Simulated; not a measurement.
# What PBE and HSE06 cost for EuIrGe3

The system is a crystal of composition EuIrGe3. A run at the HSE06 level (5 atoms, 8×8×8 k mesh) took 8.3 min, on 4 threads of an AMD EPYC 9R45 (Zen 5), building on an earlier run.

Starting cell: 5 atoms, space group I4mm, edges of 5.993 Å, angles of 136°, 136° and 63.9°, 20.47 Å³ per atom. Relaxations of cell and atoms, run with an electronic-structure code. Further output: populations. Settings: a 10×10×10 k mesh; spin-polarised.

| Method | Basis | Relaxed volume (Å³/atom) | Gap (eV) | Net moment (μB) | Wall time | Hardware | Notes |
| --- | --- | --- | --- | --- | --- | --- | --- |
| PBE | PAW, 420 eV | 20.12 | none | 6.74 | 75 s | 8 threads, Intel Xeon Platinum 8488C (Sapphire Rapids) | also fields on a grid |
| PBEsol | PAW, 420 eV | 19.24 | none | 6.72 | 1.8 min | 8 threads, Arm Neoverse V2 | also fields on a grid |
| r²SCAN | PAW, 500 eV | 19.69 | none | 6.76 | 3.8 min | 8 threads, Arm Neoverse V1 |  |

No ratio to PBE is drawn for r²SCAN, since the runs differ in hardware and settings.

Another cell: 5 atoms, space group I4mm, edges of 5.990 Å, angles of 136°, 136° and 64°, 20.45 Å³ per atom. Single points with forces, stress and populations, run with an electronic-structure code. Settings: plane waves to 420 eV with PAW; an 8×8×8 k mesh. Each run used 4 threads of an AMD EPYC 9R45 (Zen 5).

| Method | Gap (eV) | Pressure (GPa) | Largest force (eV/Å) | Net moment (μB) | Wall time | Notes |
| --- | --- | --- | --- | --- | --- | --- |
| PBE+U | none | −3.2 | 0.355 | – | 6.9 s | U = 6 eV on Eu; no spin polarisation |
| HSE06 | none | −3.2 | 0.215 | 6.90 | 8.3 min | spin-polarised; started from an earlier run; also fields on a grid |

No ratio is drawn from the two times, since the runs differ in settings.

The HSE06 run was launched with `dft run input.yaml --threads 4 --pin off --max-ram 7168MiB --backend cpu --events-out ev --progress --plain --runs-dir out`.

Each time is the wall time of a single run on a shared host, where other jobs can slow it. The program was a development build of December 2026, and later builds may differ in speed. With spin, its times can include a search for a lower state. Some runs may not have reached the lowest state. Results belong to these settings; their convergence is not shown here.
